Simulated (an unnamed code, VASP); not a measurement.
# ScOF at 2 levels of theory: results, times and hardware

The system is a crystal of composition ScOF. A relaxation of cell and atoms at the r²SCAN+rVV10 level (6 atoms, 12×12×4 k mesh) needed 3.7 min in the unnamed code, on 2 threads of an Arm Neoverse V1.

Starting cell: 6 atoms, space group P6_3mc, edges of 3.230, 3.230 and 8.732 Å, angles of 90°, 90° and 120°, 13.15 Å³ per atom. Relaxation of cell and atoms, run with the unnamed code. Further output: fields on a grid. Settings: plane waves to 500 eV with PAW; a 12×12×4 k mesh; no spin polarisation. r²SCAN+rVV10 took 3.7 min on 2 threads of an Arm Neoverse V1. Result: relaxed volume 11.73 Å³/atom, gap 5.04 eV.

The cell is the same as at the start above. Single point with forces, stress and fields on a grid, run with VASP 6.6.1. Settings: plane waves to 600 eV with PAW (F, O, Sc_sv); a 9×9×2 k mesh; no spin polarisation; PBEsol with 1 MPI rank on an AMD EPYC (Zen 5). Result: gap 5.36 eV, pressure 0.7 GPa, largest force 0.076 eV/Å.

The r²SCAN+rVV10 run was launched with `dft run input.yaml --threads 2 --pin off --max-ram 2211MiB --backend cpu --events-out ev --progress --plain --runs-dir out`.

Times are wall-clock times, each measured once on a host shared with other jobs, which makes it rough. The times of the unnamed code are those of a development build of December 2026. Gaps are read on the k mesh, which can miss the band edges. The results hold for the settings shown, and need not be converged.
